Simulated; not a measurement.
# Timings for SiH4SeO: r²SCAN and PBE0

SiH4SeO (SMILES O[SiH2][SeH]) has 7 atoms, and is taken here as neutral and with spin multiplicity 3, which need not be its ground state. A run at the PBE0/def2-TZVPD level (176 basis functions) took 15 s, on 2 threads of an Arm Neoverse V1. Every run below took under a minute.

Neighbour distances include: Si–Se 2.28 Å, Si–O 1.64 Å, Se–H 1.47 Å, Si–H 1.48 Å. Single point, run with an electronic-structure code. Settings: def2-TZVPD (176 functions); unrestricted. PBE0 took 15 s on 2 threads of an Arm Neoverse V1. Result: energy −2768.11627 hartree.

Another geometry was used too. Neighbour distances include: Si–Se 2.30 Å, Si–O 1.62 Å, Se–H 1.43 Å, Si–H 1.45 Å. Single point, computed with an electronic-structure code. Settings: def2-SVP (84 functions); unrestricted; no search from other starts. r²SCAN-D4 took 3.3 s on 2 threads of an Arm Neoverse V1. Result: energy −2768.01437 hartree.

The PBE0/def2-TZVPD run was launched with `dft run input.yaml --threads 2 --pin off --max-ram 4350MiB --events-out events.jsonl --progress --plain --runs-dir runs`.

Times are wall-clock times, each measured once on a host shared with other jobs, which makes it rough. The program was a development build of December 2026, and later builds may differ in speed. Unless noted, its times include a search for a lower state from other starts. The results hold for the settings shown, and need not be converged.
